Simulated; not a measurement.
# What LDA and CCSD(T) cost for C2H8F2MoO4

C2H8F2MoO4 (SMILES C[O][Mo]([OH])([OH])([F])([F])[O]C) has 17 atoms, and is taken here as neutral and with spin multiplicity 1. A run at the CCSD(T)/def2-TZVPP level (416 basis functions) finished in 50 s, on one NVIDIA H100 GPU and 4 threads of an AMD EPYC 7R13 (Zen 3). Every run below took under a minute.

Neighbour distances include: Mo–F 1.85 to 1.89 Å, Mo–O 1.82 to 1.92 Å, C–O 1.39 Å, O–H 0.96 Å. Single points, computed with an electronic-structure code. Settings: core potential. Each one ran with one NVIDIA H100 GPU and 4 threads of an AMD EPYC 7R13 (Zen 3).

| Method | Basis | Energy (hartree) | Correlation energy (hartree) | HOMO–LUMO gap (eV) | Dipole (D) | Wall time | Notes |
| --- | --- | --- | --- | --- | --- | --- | --- |
| LDA | def2-TZVPP (416 functions) | −646.03177 | – | 3.46 | – | 4.6 s |  |
| revPBE-D4 | def2-TZVPP (416 functions) | −650.18770 | – | 3.47 | – | 6.0 s |  |
| B97M-V | def2-TZVPP (416 functions) | −650.11852 | – | 3.82 | – | 5.5 s |  |
| r²SCAN-D4 | def2-TZVPP (416 functions) | −650.05542 | – | 3.74 | 4.35 | 5.5 s | also forces |
| HSE06-D4 | def2-TZVPP (416 functions) | −649.61126 | – | 4.78 | – | 8.0 s |  |
| PBE0-D4 | def2-TZVPP (416 functions) | −649.63849 | – | 5.55 | – | 3.5 s |  |
| r²SCAN0-D4 | def2-TZVPP (416 functions) | −649.87478 | – | 5.76 | – | 5.5 s |  |
| PBE-QIDH | def2-TZVPP (416 functions) | −649.48249 | – | – | – | 9.0 s | 8 frozen orbitals |
| MP2 | def2-QZVPP (777 functions) | −649.24560 | −2.64324 | – | – | 7.0 s | 8 frozen orbitals |
| RPA@PBE | def2-TZVPP (416 functions) | −650.05776 | −3.65505 | – | – | 6.5 s | 8 frozen orbitals |
| CCSD(T) | def2-TZVPP (416 functions) | −649.09238 | −2.52319 | – | – | 50 s | 8 frozen orbitals |

No ratio to LDA/def2-TZVPP is drawn for the higher levels, because of different settings or a GPU on a shared host.

The CCSD(T)/def2-TZVPP run was launched with `dft run in.yaml --threads 4 --pin off --events-out ev --progress --plain --max-ram 66560MiB --backend cuda --devices 0, --max-vram 37GiB`.

Each time is the wall time of a single run on a host shared with other jobs, which makes it rough. Other jobs may have used the GPU too. The program was a development build of December 2026, and later builds may differ in speed. Unless noted, its times include a search for a lower state from other starts. Results belong to these settings; their convergence is not shown here.
